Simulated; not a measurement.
# C3H2N2O2S at 2 levels of theory: results, times and hardware

C3H2N2O2S (SMILES O=COc1cnsn1) has 10 atoms, and is taken here as neutral and with spin multiplicity 1. A run at the r²SCAN-D4/def2-SVP level (126 basis functions) took 2.6 s, on 2 threads of an Intel Xeon at 2.7 GHz.

Neighbour distances include: N–S 1.61 to 1.62 Å, C–O 1.19 to 1.36 Å, C–N 1.31 to 1.32 Å, C–C 1.42 Å. Single points, run with an electronic-structure code. Each one ran with 2 threads of an Intel Xeon at 2.7 GHz.
- r²SCAN-D4 (def2-SVP, 126 functions; no search from other starts): 2.6 s; energy −773.01220 hartree
- HF (STO-3G, 46 functions): 0.47 s; energy −761.65519 hartree

No ratio is drawn from the two times, since the runs differ in settings.

The r²SCAN-D4/def2-SVP run was launched with `dft run input.yaml --threads 2 --pin off --max-ram 4350MiB --events-out events.jsonl --progress --plain --runs-dir runs`.

Times are wall-clock times, each measured once on a shared host, where other jobs can slow it. The times of the program are those of a development build of December 2026. Unless noted, its times include a search for a lower state from other starts. The results hold for the settings shown, and need not be converged.
